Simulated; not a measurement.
# How long does CCSD(T) take for SnHOClF?

SnHOClF (SMILES [O][SnH]([F])[Cl]) has 5 atoms, and is taken here as neutral and with spin multiplicity 4, which need not be its ground state. A run at the CCSD(T)/def2-SVP level (77 basis functions) needed 1.9 min, on 1 thread of an Arm Neoverse V2. Every run below took under five minutes.

Neighbour distances: Sn–Cl 2.29 Å, Sn–F 1.90 Å, Sn–O 1.97 Å, Sn–H 1.69 Å. Single points, computed with an electronic-structure code. Settings: def2-SVP (77 functions); unrestricted; core potential. Each run used 1 thread of an Arm Neoverse V2.

| Method | Energy (hartree) | Correlation energy (hartree) | Wall time | Notes |
| --- | --- | --- | --- | --- |
| PBE | −849.31249 | – | 25 s |  |
| revPBE | −849.57842 | – | 25 s |  |
| r²SCAN | −849.64446 | – | 89 s |  |
| HF | −847.26269 | – | 16 s |  |
| B3LYP | −849.74505 | – | 40 s |  |
| CAM-B3LYP | −849.59752 | – | 41 s |  |
| PBE0 | −849.33761 | – | 29 s |  |
| B2PLYP | −849.08681 | – | 31 s | 11 frozen orbitals |
| MP2 | −847.79051 | −0.52782 | 15 s | 11 frozen orbitals |
| CCSD(T) | −847.84317 | −0.58048 | 1.9 min | 11 frozen orbitals |

No ratio to PBE is drawn for the higher levels, because of different settings or searches for a lower state. MP2 gives 91 % of the correlation energy of CCSD(T).

The CCSD(T) run was launched with `dft run in.yaml --threads 1 --pin off --max-ram 2610MiB --events-out events.jsonl --progress --plain --runs-dir runs`.

Each time is the wall time of a single run on a host shared with other jobs, which makes it rough. The program was a development build of December 2026, and later builds may differ in speed. Unless noted, its times include a search for a lower state from other starts. The results hold for the settings shown, and need not be converged.
